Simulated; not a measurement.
# CH6N2Se at 4 levels of theory: results, times and hardware

CH6N2Se (SMILES NC(N)[SeH]) has 10 atoms, and is taken here as neutral and with spin multiplicity 1. A run at the CCSD(T)/def2-SVP level (104 basis functions) finished in 10 s, on 2 threads of an Arm Neoverse V2. Every run below took under a minute.

Neighbour distances include: C–Se 2.14 Å, C–N 1.41 Å, Se–H 1.47 Å, N–H 1.02 Å. Single points, computed with an electronic-structure code. Each one ran with 2 threads of an Arm Neoverse V2.

| Method | Basis | Energy (hartree) | Correlation energy (hartree) | HOMO–LUMO gap (eV) | Dipole (D) | Wall time | Notes |
| --- | --- | --- | --- | --- | --- | --- | --- |
| PBE0 | def2-TZVPD (222 functions) | −2552.36738 | – | 5.79 | 0.80 | 7.5 s | also forces |
| MP2 | def2-TZVPP (225 functions) | −2551.02918 | −0.88309 | – | – | 4.8 s | 12 frozen orbitals |
| CCSD(T) | def2-SVP (104 functions) | −2550.45475 | −0.78320 | – | – | 10 s | 12 frozen orbitals |

No ratio to PBE0/def2-TZVPD is drawn for MP2/def2-TZVPP or CCSD(T)/def2-SVP, since the runs differ in settings.

Another geometry was used too. Neighbour distances include: C–Se 2.33 Å, C–N 1.37 Å, Se–H 1.43 Å, N–H 1.01 Å. Single point, run with an electronic-structure code. Settings: def2-SVP (104 functions); no search from other starts. r²SCAN-D4 took 2.0 s on 2 threads of an Arm Neoverse V2. Result: energy −2552.26002 hartree.

The CCSD(T)/def2-SVP run was launched with `dft run input.yaml --threads 2 --pin off --max-ram 4350MiB --events-out events.jsonl --progress --plain --runs-dir runs`.

Each time is the wall time of a single run on a host shared with other jobs, which makes it rough. The times of the program are those of a development build of December 2026. Unless noted, its times include a search for a lower state from other starts. The results hold for the settings shown, and need not be converged.
